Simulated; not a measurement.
# The cost of calculations on C2H5BGa

C2H5BGa has 9 atoms, and is taken here with a charge of +1 and with spin multiplicity 1. A run at the CCSD(T)/def2-SVP level (99 basis functions) needed 7.8 s, on 2 threads of an Arm Neoverse V1. Every run below took under ten seconds.

Neighbour distances include: Ga–C 2.45 Å, C–C 1.51 Å, B–C 1.41 Å, C–H 1.10 to 1.11 Å. Single points, run with an electronic-structure code. Each one ran with 2 threads of an Arm Neoverse V1.
- PBE0 (def2-TZVPD, 210 functions; also forces): 9.3 s; energy −2028.26820 hartree, HOMO–LUMO gap 5.18 eV
- MP2 (def2-TZVPP, 211 functions; 12 frozen orbitals): 7.2 s; energy −2026.95939 hartree, correlation energy −0.61506 hartree
- CCSD(T) (def2-SVP, 99 functions; 12 frozen orbitals): 7.8 s; energy −2026.56857 hartree, correlation energy −0.58837 hartree

No ratio to PBE0/def2-TZVPD is drawn for MP2/def2-TZVPP or CCSD(T)/def2-SVP, since the runs differ in settings.

The CCSD(T)/def2-SVP run was launched with `dft run input.yaml --threads 2 --pin off --max-ram 4350MiB --events-out events.jsonl --progress --plain --runs-dir runs`.

Each time is the wall time of a single run on a host shared with other jobs, which makes it rough. The times of the program are those of a development build of December 2026. Unless noted, its times include a search for a lower state from other starts. The results hold for the settings shown, and need not be converged.
